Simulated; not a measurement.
# How long does CCSD(T) take for C3H9BrGe?

C3H9BrGe (SMILES CC[CH]([GeH3])Br) has 14 atoms, and is taken here as neutral and with spin multiplicity 1. A run at the CCSD(T)/def2-SVP level (151 basis functions) finished in 2.3 min, on 2 threads of an Arm Neoverse N1. Every run below took under five minutes.

Neighbour distances include: C–Br 1.99 Å, Ge–C 1.99 Å, C–C 1.53 Å, Ge–H 1.55 to 1.56 Å. Single points, run with an electronic-structure code. Each one ran with 2 threads of an Arm Neoverse N1.
- MP2 (def2-TZVPP, 315 functions; 21 frozen orbitals): 31 s; energy −4767.73412 hartree, correlation energy −1.07466 hartree
- CCSD(T) (def2-SVP, 151 functions; 21 frozen orbitals): 2.3 min; energy −4766.93437 hartree, correlation energy −0.98222 hartree

No ratio is drawn from the two times, since the runs differ in settings.

Another geometry was used too. Neighbour distances include: C–Br 1.97 Å, Ge–C 1.99 Å, C–C 1.52 Å, Ge–H 1.49 to 1.50 Å. Single point, run with an electronic-structure code. Settings: def2-SVP (151 functions); no search from other starts. r²SCAN-D4 took 6.9 s on 2 threads of an Arm Neoverse N1. Result: energy −4770.13747 hartree, HOMO–LUMO gap 5.73 eV.

The CCSD(T)/def2-SVP run was launched with `dft run input.yaml --threads 2 --pin off --max-ram 5220MiB --events-out events.jsonl --progress --plain --runs-dir runs`.

Each time is the wall time of a single run on a shared host, where other jobs can slow it. The program was a development build of December 2026, and later builds may differ in speed. Unless noted, its times include a search for a lower state from other starts. Results belong to these settings; their convergence is not shown here.
